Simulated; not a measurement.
# C6H7Br: results and run times by method

C6H7Br (SMILES BrCC1C=CC=C1) has 14 atoms, and is taken here as neutral and with spin multiplicity 1. A run at the r²SCAN-D4/def2-SVP level (151 basis functions) needed 1.9 s, on 4 threads of an Arm Neoverse V2. Every run below took under ten seconds.

Neighbour distances: C–Br 1.95 Å, C–C 1.34 to 1.52 Å, C–H 1.07 to 1.10 Å. Single points, run with an electronic-structure code. Each run used 4 threads of an Arm Neoverse V2.

| Method | Basis | Energy (hartree) | Wall time | Notes |
| --- | --- | --- | --- | --- |
| r²SCAN-D4 | def2-SVP (151 functions) | −2806.33865 | 1.9 s | no search from other starts |
| HF | STO-3G (55 functions) | −2773.12090 | 0.20 s |  |

No cost ratio is given, since the runs differ in settings.

The r²SCAN-D4/def2-SVP run was launched with `dft run input.yaml --threads 4 --pin off --max-ram 7830MiB --events-out events.jsonl --progress --plain --runs-dir runs`.

Each time is the wall time of a single run on a host shared with other jobs, which makes it rough. The program was a development build of December 2026, and later builds may differ in speed. Unless noted, its times include a search for a lower state from other starts. Results belong to these settings; their convergence is not shown here.
